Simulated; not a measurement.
# The cost of calculations on C2H8N2S

C2H8N2S (SMILES CC(N)(N)S) has 13 atoms, and is taken here as neutral and with spin multiplicity 1. A run at the CCSD(T)/def2-TZVPP level (278 basis functions) needed 2.2 min, on 4 threads of an Intel Xeon Platinum 8581C (Emerald Rapids). Every run below took under five minutes.

Neighbour distances include: C–S 1.87 Å, C–N 1.43 to 1.44 Å, C–C 1.52 Å, S–H 1.34 Å. Single points, run with an electronic-structure code. Each one ran with 4 threads of an Intel Xeon Platinum 8581C (Emerald Rapids).

| Method | Basis | Energy (hartree) | Correlation energy (hartree) | HOMO–LUMO gap (eV) | Dipole (D) | Wall time | Notes |
| --- | --- | --- | --- | --- | --- | --- | --- |
| BLYP-D4 | def2-TZVPP (278 functions) | −588.74668 | – | 4.62 | – | 1.8 s |  |
| revPBE-D4 | def2-TZVPP (278 functions) | −588.71605 | – | 4.74 | – | 1.8 s |  |
| B97M-V | def2-TZVPP (278 functions) | −588.69633 | – | 5.26 | – | 5.5 s |  |
| r²SCAN-D4 | def2-TZVPP (278 functions) | −588.67923 | – | 5.32 | 2.05 | 3.6 s | also forces |
| HSE06-D4 | def2-TZVPP (278 functions) | −588.44215 | – | 6.12 | – | 3.1 s |  |
| PBE0-D4 | def2-TZVPP (278 functions) | −588.46090 | – | 6.90 | – | 3.8 s |  |
| r²SCANh-D4 | def2-TZVPP (278 functions) | −588.66861 | – | 6.14 | – | 4.2 s |  |
| B2PLYP | def2-TZVPP (278 functions) | −588.52251 | – | – | – | 6.0 s | 9 frozen orbitals |
| MP2 | def2-QZVPP (538 functions) | −587.95770 | −1.03143 | – | – | 32 s | 9 frozen orbitals |
| RPA@PBE | def2-TZVPP (278 functions) | −588.42231 | −1.57093 | – | – | 4.2 s | 9 frozen orbitals |
| CCSD(T) | def2-TZVPP (278 functions) | −587.95765 | −1.05196 | – | – | 2.2 min | 9 frozen orbitals |

On like hardware and at like settings, B2PLYP/def2-TZVPP took about 3.3 times as long as BLYP-D4/def2-TZVPP, RPA@PBE/def2-TZVPP about 2.3 times and CCSD(T)/def2-TZVPP about 74 times. No ratio to BLYP-D4/def2-TZVPP is drawn for r²SCAN-D4/def2-TZVPP or MP2/def2-QZVPP, since the runs differ in settings.

The CCSD(T)/def2-TZVPP run was launched with `dft run in.yaml --threads 4 --pin off --events-out ev --progress --plain --max-ram 10444MiB`.

Each time is the wall time of a single run on a shared host, where other jobs can slow it. The program was a development build of December 2026, and later builds may differ in speed. Unless noted, its times include a search for a lower state from other starts. The results hold for the settings shown, and need not be converged.
